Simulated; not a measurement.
# Timings for BH2OF: LDA and PBE0

BH2OF has 5 atoms, and is taken here as neutral and with spin multiplicity 1. A geometry optimisation at the PBE0-D4/def2-SVP level (52 basis functions) finished in 9.6 s, on 1 thread of an Arm Neoverse V1. Every run below took under a minute.

Neighbour distances at the start: B–F 1.27 Å, O–H 0.97 to 0.98 Å. No bond of normal length joins BF and H2O, which come within 2.39 Å. Geometry optimisation, computed with an electronic-structure code. Settings: def2-SVP (52 functions). PBE0-D4 took 9.6 s on 1 thread of an Arm Neoverse V1. Result: energy −200.71361 hartree, dipole 1.30 D.

Neighbour distances at the start: B–F 1.27 Å, O–H 0.98 to 0.99 Å. No bond of normal length joins BF and H2O, which come within 2.39 Å. Geometry optimisation, run with an electronic-structure code. Settings: def2-mTZVP (68 functions). LDA took 11 s on 1 thread of an Arm Neoverse N1. Result: energy −199.69279 hartree, dipole 2.20 D.

The PBE0-D4/def2-SVP run was launched with `dft run input.yaml --threads 1 --pin off --max-ram 2048MiB --backend cpu --events-out ev --progress --plain --runs-dir out`.

Each time is the wall time of a single run on a shared host, where other jobs can slow it. The times of the program are those of a development build of December 2026. Unless noted, its times include a search for a lower state from other starts. Results belong to these settings; their convergence is not shown here.
